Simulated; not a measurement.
# How long does CCSD(T) take for C4H8Cl2OSi?

C4H8Cl2OSi (SMILES ClC[Si]1(Cl)CCCO1) has 16 atoms, and is taken here as neutral and with spin multiplicity 1. A run at the CCSD(T)/def2-SVP level (164 basis functions) took 58 s, on 4 threads of an Arm Neoverse V1. Every run below took under a minute.

Neighbour distances include: Si–Cl 2.08 Å, C–Cl 1.81 Å, Si–O 1.67 Å, Si–C 1.87 to 1.88 Å. Single points, run with an electronic-structure code. Each one ran with 4 threads of an Arm Neoverse V1.
- MP2 (def2-TZVPP, 393 functions; 20 frozen orbitals): 16 s; energy −1440.57358 hartree, correlation energy −1.40720 hartree
- CCSD(T) (def2-SVP, 164 functions; 20 frozen orbitals): 58 s; energy −1439.68378 hartree, correlation energy −1.20764 hartree

No cost ratio is given, since the runs differ in settings.

Another geometry was used too. Neighbour distances include: Si–Cl 2.01 Å, C–Cl 1.79 Å, Si–O 1.64 Å, Si–C 1.91 Å. Single point, computed with an electronic-structure code. Settings: def2-SVP (164 functions); no search from other starts. r²SCAN-D4 took 3.3 s on 4 threads of an Arm Neoverse V1. Result: energy −1441.69421 hartree.

The CCSD(T)/def2-SVP run was launched with `dft run input.yaml --threads 4 --pin off --max-ram 7830MiB --events-out events.jsonl --progress --plain --runs-dir runs`.

Each time is the wall time of a single run on a shared host, where other jobs can slow it. The program was a development build of December 2026, and later builds may differ in speed. Unless noted, its times include a search for a lower state from other starts. Results belong to these settings; their convergence is not shown here.
